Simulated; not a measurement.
# CH7ClSi3: results and run times by method

CH7ClSi3 (SMILES [SiH3]C=[SiH][SiH2]Cl) has 12 atoms, and is taken here as neutral and with spin multiplicity 1. A run at the r²SCAN-D4/def2-SVP level (121 basis functions) needed 3.9 s, on 2 threads of an Intel Xeon at 2.5 GHz (Skylake/Cascade Lake).

Neighbour distances include: Si–Cl 2.03 Å, Si–Si 2.30 Å, Si–C 1.77 to 1.87 Å, Si–H 1.46 to 1.47 Å. Single points, computed with an electronic-structure code. Each run used 2 threads of an Intel Xeon at 2.5 GHz (Skylake/Cascade Lake).

| Method | Basis | Energy (hartree) | Wall time | Notes |
| --- | --- | --- | --- | --- |
| r²SCAN-D4 | def2-SVP (121 functions) | −1370.40455 | 3.9 s | no search from other starts |
| HF | STO-3G (48 functions) | −1352.85112 | 0.78 s |  |

No cost ratio is given, since the runs differ in settings.

The r²SCAN-D4/def2-SVP run was launched with `dft run input.yaml --threads 2 --pin off --max-ram 4350MiB --events-out events.jsonl --progress --plain --runs-dir runs`.

Each time is the wall time of a single run on a shared host, where other jobs can slow it. The times of the program are those of a development build of December 2026. Unless noted, its times include a search for a lower state from other starts. Results belong to these settings; their convergence is not shown here.
